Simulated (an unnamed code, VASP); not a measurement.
# PBE and r²SCAN for NbMn3

The system is a crystal of composition NbMn3. A relaxation of cell and atoms at the r²SCAN level (4 atoms, 12×12×12 k mesh) needed 4.4 min in the unnamed code, on 1 thread of an Arm Neoverse V1.

Starting cell: 4 atoms, space group Pm-3m, edges of 3.871 Å, angles of 90°, 14.51 Å³ per atom. Relaxation of cell and atoms, run with the unnamed code. Further output: populations and fields on a grid. Settings: plane waves to 500 eV with PAW; a 12×12×12 k mesh; spin-polarised. r²SCAN took 4.4 min on 1 thread of an Arm Neoverse V1. Result: relaxed volume 14.47 Å³/atom, no gap, net moment 7.88 μB.

Starting cell: 4 atoms, space group Pm-3m, edges of 3.773 Å, angles of 90°, 13.42 Å³ per atom. Relaxation of cell and atoms, computed with VASP 6.6.1. Further output: populations. Settings: plane waves to 500 eV with PAW (Mn_pv, Nb_sv); a 12×12×12 k mesh; spin-polarised. PBE result: relaxed volume 13.36 Å³/atom, no gap, net moment 5.60 μB.

The r²SCAN run was launched with `dft run input.yaml --threads 1 --pin off --max-ram 2560MiB --backend cpu --events-out ev --progress --plain --runs-dir out`.

Times are wall-clock times, each measured once on a host shared with other jobs, which makes it rough. The times of the unnamed code are those of a development build of December 2026. With spin, its times can include a search for a lower state. Some runs may not have reached the lowest state. The results hold for the settings shown, and need not be converged.
